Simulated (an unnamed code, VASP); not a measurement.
# How long does r²SCAN take for CsMnF3?

The system is a crystal of composition CsMnF3. A run at the r²SCAN level (10 atoms, 5×5×5 k mesh) needed 82 s in the unnamed code, on 2 threads of an Arm Neoverse V1, building on an earlier run.

Cell: 10 atoms, space group Pm-3m, edges of 6.116 Å, angles of 60°, 16.18 Å³ per atom. Single point with forces, stress, bands on a path, DOS, Bader charges, populations and fields on a grid, computed with the unnamed code. Settings: plane waves to 500 eV with PAW; a 5×5×5 k mesh; spin-polarised; started from an earlier run. r²SCAN took 82 s on 2 threads of an Arm Neoverse V1. Result: gap 4.37 eV, pressure −0.4 GPa.

Another cell: 5 atoms, space group Pm-3m, edges of 4.366 Å, angles of 90°, 16.64 Å³ per atom. Single point with populations, run with VASP 6.6.1. Settings: plane waves to 600 eV with PAW (Cs_sv, F, Mn_pv); a 6×6×6 k mesh; spin-polarised; PBEsol. Result: gap 1.90 eV, pressure −2.9 GPa, net moment 5.00 μB.

The r²SCAN run was launched with `dft run input.yaml --threads 2 --pin off --max-ram 5120MiB --backend cpu --events-out ev --progress --plain --runs-dir out`.

Times are wall-clock times, each measured once on a host shared with other jobs, which makes it rough. The times of the unnamed code are those of a development build of December 2026. Gaps are read on the k mesh, which can miss the band edges. Results belong to these settings; their convergence is not shown here.
